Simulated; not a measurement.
# How long does r²SCAN take for Ti3N2?

The system is a crystal of composition Ti3N2. A run at the r²SCAN level (10 atoms, 6×6×6 k mesh) finished in 37 s, on 2 threads of an Intel Xeon 6975P-C (Granite Rapids). Every run below took under a minute.

Cell: 10 atoms, space group R-3c, edges of 5.182, 5.182 and 5.665 Å, angles of 62.8°, 62.8° and 60°, 11.19 Å³ per atom. Single points with forces, stress, Bader charges and fields on a grid, run with an electronic-structure code. Settings: plane waves to 500 eV with PAW; a 6×6×6 k mesh; no spin polarisation. Each run used 2 threads of an Intel Xeon 6975P-C (Granite Rapids).

| Method | Gap (eV) | Pressure (GPa) | Largest force (eV/Å) | Wall time |
| --- | --- | --- | --- | --- |
| PBE | none | 1.1 | 0.069 | 35 s |
| r²SCAN | none | −1.3 | 0.036 | 37 s |

No ratio is drawn from the two times, since the runs differ in settings.

The r²SCAN run was launched with `dft run input.yaml --threads 2 --pin off --max-ram 4096MiB --backend cpu --events-out ev --progress --plain --runs-dir out`.

Times are wall-clock times, each measured once on a shared host, where other jobs can slow it. The times of the program are those of a development build of December 2026. The results hold for the settings shown, and need not be converged.
